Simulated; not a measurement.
# CFOS at 3 levels of theory: results, times and hardware

CFOS (SMILES FC1=[S+]O1) has 4 atoms, and is taken here with a charge of +1 and with spin multiplicity 1. A run at the CCSD(T)/def2-TZVPP level (135 basis functions) needed 72 s, on 1 thread of an AMD EPYC (Zen 3). Every run below took under five minutes.

Neighbour distances: S–O 2.00 Å, C–S 1.67 Å, C–F 1.25 Å, C–O 1.24 Å. Single points, computed with an electronic-structure code. Hardware for each run: 1 thread of an AMD EPYC (Zen 3).
- PBE0 (def2-TZVPD, 163 functions; also forces): 12 s; energy −610.67664 hartree, HOMO–LUMO gap 3.70 eV
- CCSD(T) (def2-TZVPP, 135 functions; 8 frozen orbitals): 72 s; energy −610.20676 hartree, correlation energy −0.83832 hartree

No cost ratio is given, since the runs differ in settings.

Another geometry was used too. Neighbour distances: S–O 1.87 Å, C–S 1.65 Å, C–F 1.25 Å, C–O 1.26 Å. Single point, computed with an electronic-structure code. Settings: def2-SVP (60 functions); no search from other starts. r²SCAN-D4 took 3.9 s on 1 thread of an AMD EPYC (Zen 3). Result: energy −610.50600 hartree.

A busy host probably lengthened the run of r²SCAN-D4.

The CCSD(T)/def2-TZVPP run was launched with `dft run input.yaml --threads 1 --pin off --max-ram 2610MiB --events-out events.jsonl --progress --plain --runs-dir runs`.

Times are wall-clock times, each measured once on a shared host, where other jobs can slow it. The times of the program are those of a development build of December 2026. Unless noted, its times include a search for a lower state from other starts. Results belong to these settings; their convergence is not shown here.
